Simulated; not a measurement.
# How long does r²SCAN take for AlSiPH6?

AlSiPH6 (SMILES [AlH3-][PH+]=[SiH2]) has 9 atoms, and is taken here as neutral and with spin multiplicity 1. A run at the r²SCAN-D4/def2-SVP level (84 basis functions) took 2.3 s, on 1 thread of an AMD EPYC 7R43 (Zen 3). Every run below took under ten seconds.

Neighbour distances include: Si–P 2.13 Å, Al–P 2.53 Å, P–H 1.40 Å, Si–H 1.47 Å. Single points, computed with an electronic-structure code. Each one ran with 1 thread of an AMD EPYC 7R43 (Zen 3).

| Method | Basis | Energy (hartree) | HOMO–LUMO gap (eV) | Wall time | Notes |
| --- | --- | --- | --- | --- | --- |
| r²SCAN-D4 | def2-SVP (84 functions) | −876.45690 | 2.72 | 2.3 s | no search from other starts |
| HF | STO-3G (33 functions) | −864.91539 | – | 0.20 s |  |

No ratio is drawn from the two times, since the runs differ in settings.

The r²SCAN-D4/def2-SVP run was launched with `dft run input.yaml --threads 1 --pin off --max-ram 2610MiB --events-out events.jsonl --progress --plain --runs-dir runs`.

Times are wall-clock times, each measured once on a host shared with other jobs, which makes it rough. The times of the program are those of a development build of December 2026. Unless noted, its times include a search for a lower state from other starts. Results belong to these settings; their convergence is not shown here.
